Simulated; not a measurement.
# Timings for Rb4Cl3: PBE, CCSD(T) and more

Rb4Cl3 has 7 atoms, and is taken here with a charge of +1 and with spin multiplicity 1. A run at the CCSD(T)/def2-SVP level (150 basis functions) finished in 62 s, on 4 threads of an Arm Neoverse V1, building on an earlier run. Every run below took under five minutes.

Neighbour distances: Rb–Rb 4.06 to 4.66 Å, Rb–Cl 3.08 to 3.49 Å. Single points, computed with an electronic-structure code. Settings: no search from other starts; core potential; started from an earlier run. Each run used 4 threads of an Arm Neoverse V1.

| Method | Basis | Energy (hartree) | Correlation energy (hartree) | HOMO–LUMO gap (eV) | Wall time | Notes |
| --- | --- | --- | --- | --- | --- | --- |
| BLYP-D4 | def2-TZVP (243 functions) | −1477.13726 | – | 4.03 | 7.5 s |  |
| PBE-D4 | def2-TZVP (243 functions) | −1476.69793 | – | 4.21 | 7.0 s | also forces |
| r²SCAN-D4 | def2-TZVP (243 functions) | −1477.25020 | – | 5.19 | 14 s |  |
| B3LYP-D4 | def2-TZVP (243 functions) | −1477.38034 | – | 5.55 | 9.0 s |  |
| BHLYP-D4 | def2-TZVP (243 functions) | −1477.12443 | – | 7.61 | 11 s |  |
| PBE0-D4 | def2-TZVP (243 functions) | −1476.81697 | – | 6.09 | 9.5 s |  |
| MP2 | def2-TZVP (243 functions) | −1474.88983 | −0.86436 | – | 6.0 s | 15 frozen orbitals |
| CCSD(T) | def2-SVP (150 functions) | −1474.25679 | −0.68428 | – | 62 s | 15 frozen orbitals |

No ratio to PBE-D4/def2-TZVP is drawn for the higher levels, since the runs differ in settings.

The CCSD(T)/def2-SVP run was launched with `dft run in.yaml --threads 4 --pin off --events-out ev --progress --plain --max-ram 4787MiB`.

Each time is the wall time of a single run on a shared host, where other jobs can slow it. The program was a development build of December 2026, and later builds may differ in speed. The results hold for the settings shown, and need not be converged.
